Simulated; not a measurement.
How long does CCSD(T) take for C5H11N?

C5H11N (SMILES CC1CCC1N) has 17 atoms, and is taken here as neutral and with spin multiplicity 1. A run at the CCSD(T)/def2-SVP level (139 basis functions) needed 12 s, on 2 threads of an Intel Xeon 6975P-C (Granite Rapids). Every run below took under a minute.

Neighbour distances: C–N 1.44 Å, C–C 1.52 to 1.57 Å, N–H 1.02 Å, C–H 1.10 to 1.11 Å. Single points, run with an electronic-structure code. Each one ran with 2 threads of an Intel Xeon 6975P-C (Granite Rapids).

Method   Basis                       Energy (hartree)  Correlation energy (hartree)  Wall time  Notes
MP2      def2-TZVPP (340 functions)  −251.33296        −1.07716                      8.1 s      6 frozen orbitals
CCSD(T)  def2-SVP (139 functions)    −250.96134        −0.98037                      12 s       6 frozen orbitals

No ratio is drawn from the two times, since the runs differ in settings.

Another geometry was used too. Neighbour distances: C–N 1.44 Å, C–C 1.52 to 1.56 Å, N–H 1.01 Å, C–H 1.09 Å. Single point, computed with an electronic-structure code. Settings: def2-SVP (139 functions); no search from other starts. r²SCAN-D4 took 1.4 s on 2 threads of an Intel Xeon 6975P-C (Granite Rapids). Result: energy −251.53593 hartree, HOMO–LUMO gap 6.62 eV.

The CCSD(T)/def2-SVP run was launched with:
    dft run input.yaml --threads 2 --pin off --max-ram 5220MiB --events-out events.jsonl --progress --plain --runs-dir runs

Times are wall-clock times, each measured once on a shared host, where other jobs can slow it. The program was a development build of December 2026, and later builds may differ in speed. Unless noted, its times include a search for a lower state from other starts. Results belong to these settings; their convergence is not shown here.
